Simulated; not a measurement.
# GeSiH3Cl2F: results and run times by method

GeSiH3Cl2F has 8 atoms, and is taken here as neutral and with spin multiplicity 1. A run at the r²SCAN-D4/def2-SVP level (115 basis functions) finished in 3.6 s, on 2 threads of an Intel Xeon Platinum 8259CL (Cascade Lake). Every run below took under ten seconds.

Neighbour distances include: Ge–Cl 2.15 Å, Si–Cl 1.99 Å, Si–F 1.63 Å, Ge–H 1.69 Å. No bond of normal length joins SiH2ClF and GeHCl, which come within 2.62 Å. Single points, computed with an electronic-structure code. Hardware for each run: 2 threads of an Intel Xeon Platinum 8259CL (Cascade Lake).
- r²SCAN-D4 (def2-SVP, 115 functions; no search from other starts): 3.6 s; energy −3387.80104 hartree, HOMO–LUMO gap 3.03 eV
- HF (STO-3G, 53 functions): 0.85 s; energy −3346.36544 hartree

No cost ratio is given, since the runs differ in settings.

The r²SCAN-D4/def2-SVP run was launched with `dft run input.yaml --threads 2 --pin off --max-ram 4350MiB --events-out events.jsonl --progress --plain --runs-dir runs`.

Each time is the wall time of a single run on a shared host, where other jobs can slow it. The times of the program are those of a development build of December 2026. Unless noted, its times include a search for a lower state from other starts. Results belong to these settings; their convergence is not shown here.
